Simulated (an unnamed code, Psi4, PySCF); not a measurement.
How long does CCSD(T) take for SnBrCl?

SnBrCl (SMILES [Cl][Sn][Br]) has 3 atoms, and is taken here as neutral and with spin multiplicity 1. A run at the CCSD(T)/def2-TZVPP level (140 basis functions) took 8.0 s in the unnamed code, on 4 threads of an Arm Neoverse V1.

Neighbour distances: Sn–Br 2.52 Å, Sn–Cl 2.36 Å. Single points, computed with the unnamed code. Settings: core potential. Each one ran with 4 threads of an Arm Neoverse V1.

Method     Basis                       Energy (hartree)  Correlation energy (hartree)  HOMO–LUMO gap (eV)  Dipole (D)  Wall time  Notes
LDA        def2-TZVPP (140 functions)  −3243.41556       –                             2.93                –           0.60 s
BLYP-D4    def2-TZVPP (140 functions)  −3248.77988       –                             2.92                –           1.1 s
B97M-V     def2-TZVPP (140 functions)  −3248.20764       –                             3.25                –           4.1 s
r²SCAN-D4  def2-TZVPP (140 functions)  −3248.82808       –                             3.33                3.01        2.8 s      also forces
HSE06-D4   def2-TZVPP (140 functions)  −3248.34729       –                             3.94                –           1.6 s
PBE0-D4    def2-TZVPP (140 functions)  −3248.35167       –                             4.69                –           1.4 s
ωB97X-V    def2-TZVPP (140 functions)  −3248.46157       –                             8.66                –           3.3 s
PBE-QIDH   def2-TZVPP (140 functions)  −3247.75391       –                             –                   –           2.5 s      18 frozen orbitals
MP2        def2-QZVPP (241 functions)  −3246.78104       −1.31231                      –                   –           5.0 s      18 frozen orbitals
RPA@PBE    def2-TZVPP (140 functions)  −3246.47305       −1.11630                      –                   –           2.2 s      18 frozen orbitals
CCSD(T)    def2-TZVPP (140 functions)  −3246.20245       −0.79802                      –                   –           8.0 s      18 frozen orbitals

On like hardware and at like settings, PBE-QIDH/def2-TZVPP took about 2.2 times as long as BLYP-D4/def2-TZVPP, RPA@PBE/def2-TZVPP about 1.9 times and CCSD(T)/def2-TZVPP about 7.0 times. No ratio to BLYP-D4/def2-TZVPP is drawn for r²SCAN-D4/def2-TZVPP or MP2/def2-QZVPP, since the runs differ in settings.

Neighbour distances: Sn–Br 2.52 Å, Sn–Cl 2.36 Å. Single points, computed with PySCF 2.14.0. Settings: def2-TZVPP (140 functions); core potential. Each one ran with 1 thread of an Arm Neoverse V1.

Method     Energy (hartree)  Correlation energy (hartree)  HOMO–LUMO gap (eV)  Dipole (D)  Notes
PBE-D4     −3248.22299       –                             3.00                2.93
r²SCAN-D4  −3248.82806       –                             3.33                3.01
PBE0-D4    −3248.35172       –                             4.69                3.13
B2PLYP     −3248.07207       –                             –                   –           18 frozen orbitals
MP2        −3246.16455       −0.76012                      –                   –           18 frozen orbitals

No ratio to PBE-D4 is drawn for the higher levels, since the runs differ in settings.

Neighbour distances: Sn–Br 2.52 Å, Sn–Cl 2.36 Å. Single points, run with Psi4 1.11. Settings: density fitting; core potential. Each run used 2 threads of an AMD EPYC 7R43 (Zen 3).

Method     Basis                       Energy (hartree)  Correlation energy (hartree)  HOMO–LUMO gap (eV)  Dipole (D)  Notes
PBE-D4     def2-TZVPP (140 functions)  −3248.22302       –                             2.99                2.93
r²SCAN-D4  def2-TZVPP (140 functions)  −3248.82830       –                             3.33                3.00
B3LYP-D4   def2-TZVPP (140 functions)  −3248.91582       –                             4.28                3.16
MP2        def2-QZVPP (241 functions)  −3246.78052       −1.31195                      –                   –           18 frozen orbitals; density fitting for correlation
CCSD(T)    def2-TZVPP (140 functions)  −3246.20309       −0.79880                      –                   –           18 frozen orbitals; density fitting for correlation

No ratio to PBE-D4/def2-TZVPP is drawn for the higher levels, since the runs differ in settings.

The CCSD(T)/def2-TZVPP (unnamed code) run was launched with:
    dft run in.yaml --threads 4 --pin off --events-out ev --progress --plain --max-ram 10444MiB

Each time is the wall time of a single run on a host shared with other jobs, which makes it rough. The times of the unnamed code are those of a development build of December 2026. Unless noted, its times include a search for a lower state from other starts. The results hold for the settings shown, and need not be converged.
